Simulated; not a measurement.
# The cost of calculations on SrAl2Te4

The system is a crystal of composition SrAl2Te4. A relaxation of cell and atoms at the r²SCAN+rVV10 level (7 atoms, 4×4×4 k mesh) needed 74 s, on 4 threads of an Intel Xeon Platinum 8375C (Ice Lake).

Starting cell: 7 atoms, space group I-4, edges of 6.753 Å, angles of 114.4°, 114.4° and 100°, 33.19 Å³ per atom. Relaxation of cell and atoms, computed with an electronic-structure code. Settings: plane waves to 500 eV with PAW; a 4×4×4 k mesh; no spin polarisation. r²SCAN+rVV10 took 74 s on 4 threads of an Intel Xeon Platinum 8375C (Ice Lake). Result: relaxed volume 34.14 Å³/atom, gap 2.68 eV.

Starting cell: 7 atoms, space group P1, edges of 6.583, 6.692 and 6.808 Å, angles of 114.4°, 114.4° and 99°, 32.64 Å³ per atom. Relaxation of cell and atoms, run with an electronic-structure code. Settings: plane waves to 420 eV with PAW; a 4×4×4 k mesh; no spin polarisation. PBEsol took 40 s on 4 threads of an Intel Xeon Platinum 8375C (Ice Lake). Result: relaxed volume 33.22 Å³/atom, gap 2.23 eV.

The r²SCAN+rVV10 run was launched with `dft run input.yaml --threads 4 --pin off --max-ram 4608MiB --backend cpu --events-out ev --progress --plain --runs-dir out`.

Times are wall-clock times, each measured once on a shared host, where other jobs can slow it. The program was a development build of December 2026, and later builds may differ in speed. Gaps are read on the k mesh, which can miss the band edges. The results hold for the settings shown, and need not be converged.
